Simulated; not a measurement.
C5H10F2O at 2 levels of theory: results, times and hardware

C5H10F2O (SMILES CC(C)(F)C(O)CF) has 18 atoms, and is taken here as neutral and with spin multiplicity 1. A run at the r²SCAN-D4/def2-SVP level (162 basis functions) needed 2.5 s, on 4 threads of an Arm Neoverse V1.

Neighbour distances include: C–F 1.37 to 1.41 Å, C–O 1.41 Å, C–C 1.52 to 1.55 Å, O–H 0.97 Å. Single points, run with an electronic-structure code. Hardware for each run: 4 threads of an Arm Neoverse V1.

Method     Basis                     Energy (hartree)  Wall time  Notes
r²SCAN-D4  def2-SVP (162 functions)  −470.86298        2.5 s      no search from other starts
HF         STO-3G (50 functions)     −462.76948        0.26 s

No ratio is drawn from the two times, since the runs differ in settings.

The r²SCAN-D4/def2-SVP run was launched with:
    dft run input.yaml --threads 4 --pin off --max-ram 7830MiB --events-out events.jsonl --progress --plain --runs-dir runs

Each time is the wall time of a single run on a shared host, where other jobs can slow it. The times of the program are those of a development build of December 2026. Unless noted, its times include a search for a lower state from other starts. Results belong to these settings; their convergence is not shown here.
